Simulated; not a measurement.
# The cost of calculations on C4H7NO

C4H7NO (SMILES CCN=C=CO) has 13 atoms, and is taken here as neutral and with spin multiplicity 1. A run at the CCSD(T)/def2-TZVPP level (284 basis functions) needed 5.1 min, on 4 threads of an Arm Neoverse V1.

Neighbour distances include: C–O 1.37 Å, C–N 1.22 to 1.46 Å, C–C 1.31 to 1.52 Å, O–H 0.96 Å. Single points, computed with an electronic-structure code. Each run used 4 threads of an Arm Neoverse V1.

| Method | Basis | Energy (hartree) | Correlation energy (hartree) | HOMO–LUMO gap (eV) | Dipole (D) | Wall time | Notes |
| --- | --- | --- | --- | --- | --- | --- | --- |
| PBE-D4 | def2-TZVPP (284 functions) | −286.31717 | – | 3.00 | 1.67 | 2.9 s | also forces |
| r²SCAN-D4 | def2-TZVPP (284 functions) | −286.49635 | – | 3.44 | 1.73 | 4.9 s | also forces |
| PBE0-D4 | def2-TZVPP (284 functions) | −286.32938 | – | 5.28 | – | 3.2 s |  |
| ωB97M-V | def2-TZVPP (284 functions) | −286.53934 | – | 9.57 | 1.74 | 13 s | also forces |
| ωB97X-V | def2-TZVPP (284 functions) | −286.56490 | – | 9.82 | – | 8.5 s |  |
| B2PLYP | def2-TZVPP (284 functions) | −286.42304 | – | – | – | 6.5 s | 6 frozen orbitals |
| MP2 | def2-QZVPP (552 functions) | −286.07756 | −1.16681 | – | – | 31 s | 6 frozen orbitals |
| CCSD(T) | def2-TZVPP (284 functions) | −286.07491 | −1.17715 | – | – | 5.1 min | 6 frozen orbitals |

At the same numerical settings on the same kind of machine, r²SCAN-D4/def2-TZVPP took about 1.7 times as long as PBE-D4/def2-TZVPP, and ωB97M-V/def2-TZVPP about 4.4 times. No ratio to PBE-D4/def2-TZVPP is drawn for the other higher levels, since the runs differ in settings.

The CCSD(T)/def2-TZVPP run was launched with `dft run in.yaml --threads 4 --pin off --events-out ev --progress --plain --max-ram 10444MiB`.

Times are wall-clock times, each measured once on a host shared with other jobs, which makes it rough. The program was a development build of December 2026, and later builds may differ in speed. Unless noted, its times include a search for a lower state from other starts. The results hold for the settings shown, and need not be converged.
